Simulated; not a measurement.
# The cost of calculations on NbAl15O24

The system is a supercell of composition NbAl15O24. A run at the HSE06 level (40 atoms, 1×1×1 shifted k mesh) needed 33 s, on one NVIDIA H100 GPU and 2 threads of an AMD EPYC 7R13 (Zen 3), building on an earlier run. Every run below took under a minute.

Cell: 40 atoms, edges of 5.181, 10.361 and 10.361 Å, angles of 55.3°, 8.76 Å³ per atom. Single points with forces, computed with an electronic-structure code. Settings: a 1×1×1 shifted k mesh; spin-polarised; total moment held. Each run used one NVIDIA H100 GPU and 2 threads of an AMD EPYC 7R13 (Zen 3).
- PBE (plane waves to 550 eV with PAW (an earlier set)): 6.3 s; gap 0.38 eV, largest force 0.034 eV/Å, net moment 2.00 μB
- r²SCAN (plane waves to 500 eV with PAW (an earlier set)): 4.7 s; gap 0.89 eV, largest force 0.176 eV/Å, net moment 2.00 μB
- HSE06 (plane waves to 420 eV with PAW (an earlier set); started from an earlier run; also populations, field gradients and analysis of states): 33 s; gap 2.23 eV, largest force 0.145 eV/Å, net moment 2.00 μB

No ratio to PBE is drawn for r²SCAN or HSE06, since the runs differ in settings.

Each time is the wall time of a single run on a host shared with other jobs, which makes it rough. Other jobs may have used the GPU too. The times of the program are those of a development build of December 2026. With spin, its times can include a search for a lower state. Gaps lie between the cell's highest filled and lowest empty level on the k mesh. The 1×1×1 mesh is coarse, and a denser one would cost more. The results hold for the settings shown, and need not be converged.
